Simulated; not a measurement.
# C3H7FO4S at 3 levels of theory: results, times and hardware

C3H7FO4S (SMILES O=S(=O)(CCO)OCF) has 16 atoms, and is taken here as neutral and with spin multiplicity 1. A run at the CCSD(T)/def2-SVP level (165 basis functions) took 94 s, on 4 threads of an Arm Neoverse V1. Every run below took under five minutes.

Neighbour distances include: S–O 1.47 to 1.70 Å, C–S 1.81 Å, C–F 1.38 Å, C–O 1.40 Å. Single points, computed with an electronic-structure code. Hardware for each run: 4 threads of an Arm Neoverse V1.

| Method | Basis | Energy (hartree) | Correlation energy (hartree) | Wall time | Notes |
| --- | --- | --- | --- | --- | --- |
| MP2 | def2-TZVPP (388 functions) | −916.18408 | −1.90993 | 16 s | 13 frozen orbitals |
| CCSD(T) | def2-SVP (165 functions) | −915.03504 | −1.58727 | 94 s | 13 frozen orbitals |

No cost ratio is given, since the runs differ in settings.

Another geometry was used too. Neighbour distances include: S–O 1.43 to 1.65 Å, C–S 1.81 Å, C–F 1.37 Å, C–O 1.37 to 1.39 Å. Single point, computed with an electronic-structure code. Settings: def2-SVP (165 functions); no search from other starts. r²SCAN-D4 took 2.7 s on 4 threads of an Arm Neoverse V1. Result: energy −916.58430 hartree.

The CCSD(T)/def2-SVP run was launched with `dft run input.yaml --threads 4 --pin off --max-ram 7830MiB --events-out events.jsonl --progress --plain --runs-dir runs`.

Times are wall-clock times, each measured once on a host shared with other jobs, which makes it rough. The program was a development build of December 2026, and later builds may differ in speed. Unless noted, its times include a search for a lower state from other starts. Results belong to these settings; their convergence is not shown here.
